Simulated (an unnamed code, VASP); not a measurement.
# What r²SCAN cost for HfW3Si

The system is a crystal of composition HfW3Si. A run at the r²SCAN level (5 atoms, 12×12×12 k mesh) needed 3.8 min in the unnamed code, on 1 thread of an Intel Xeon at 2.5 GHz (Skylake/Cascade Lake).

Starting cell: 5 atoms, space group I4mm, edges of 6.633 Å, angles of 146.6°, 146.6° and 47.9°, 17.60 Å³ per atom. Relaxation of cell and atoms, run with VASP 6.6.1. Settings: plane waves to 500 eV with PAW (Hf_pv, Si, W_sv); a 6×6×6 k mesh; no spin polarisation; PBE. Result: relaxed volume 17.72 Å³/atom, no gap.

Another cell: 5 atoms, space group I4mm, edges of 6.764 Å, angles of 147.6°, 147.6° and 46.5°, 17.71 Å³ per atom. Single point with forces and stress, computed with the unnamed code. Settings: plane waves to 500 eV with PAW; a 12×12×12 k mesh; no spin polarisation. r²SCAN took 3.8 min on 1 thread of an Intel Xeon at 2.5 GHz (Skylake/Cascade Lake). Result: no gap, pressure −3.1 GPa, largest force 0.137 eV/Å.

The r²SCAN run was launched with `dft run input.yaml --threads 1 --pin off --max-ram 2560MiB --backend cpu --events-out ev --progress --plain --runs-dir out`.

Each time is the wall time of a single run on a host shared with other jobs, which makes it rough. The times of the unnamed code are those of a development build of December 2026. Results belong to these settings; their convergence is not shown here.
